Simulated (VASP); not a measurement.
# The cost of calculations on MoN2

The system is a crystal of composition MoN2. A relaxation of cell and atoms at the r²SCAN level (3 atoms, 10×10×10 k mesh) needed 32 min in VASP, with 1 MPI rank on an Intel Xeon.

Starting cell: 3 atoms, space group R3m, edges of 4.327 Å, angles of 41.6°, 10.77 Å³ per atom. Relaxation of cell and atoms, run with VASP 6.6.1. Settings: plane waves to 660 eV with PAW (Mo_sv, N); a 10×10×10 k mesh; no spin polarisation. r²SCAN took 32 min with 1 MPI rank on an Intel Xeon. Result: relaxed volume 10.79 Å³/atom, no gap.

The time of r²SCAN includes a first relaxation with PBE, which took 6.9 min.

Another cell: 3 atoms, space group R3m, edges of 4.271 Å, angles of 41.8°, 10.43 Å³ per atom. Single point with forces and stress, run with VASP 6.6.1. Settings: plane waves to 600 eV with PAW (Mo_sv, N); an 8×8×8 k mesh; no spin polarisation. PBEsol took 95 s with 1 MPI rank on an AMD EPYC (Zen 3). Result: no gap, pressure 0.3 GPa, largest force 0.043 eV/Å.

Each step of the r²SCAN run was launched with `mpirun -np 1 vasp_std > vasp.out`.

Each time is the wall time of a single run on a host shared with other jobs, which makes it rough. Results belong to these settings; their convergence is not shown here.
